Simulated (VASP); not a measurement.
# What PBEsol and HSE06 cost for InGaAs2

The system is an interface cell of composition InGaAs2. A run at the HSE06 level (4 atoms, 4×3×4 k mesh) finished in 39 min in VASP, with 1 MPI rank on an Intel Xeon.

Cell: 4 atoms, edges of 4.002, 5.660 and 4.274 Å, angles of 90°. Single points with forces and stress, computed with VASP 6.6.1. Settings: plane waves to 400 eV with PAW (As, Ga_d, In_d); no spin polarisation.

| Method | k mesh | Gap (eV) | Largest force (eV/Å) | Wall time | Hardware | Notes |
| --- | --- | --- | --- | --- | --- | --- |
| PBEsol | 6×4×6 | 0.10 | 0.010 | 87 s | 1 MPI rank, Intel Xeon 6975P-C (Granite Rapids) | also fields on a grid |
| HSE06 | 4×3×4 | 0.69 | 0.053 | 39 min | 1 MPI rank, Intel Xeon |  |

No ratio is drawn from the two times, since the runs differ in hardware and settings. The time of HSE06 includes a first step with PBE, which took 20 s.

Each step of the HSE06 run was launched with `mpirun -np 1 vasp_std > vasp.out`.

Times are wall-clock times, each measured once on a shared host, where other jobs can slow it. Gaps lie between the cell's highest filled and lowest empty level on the k mesh. The results hold for the settings shown, and need not be converged.
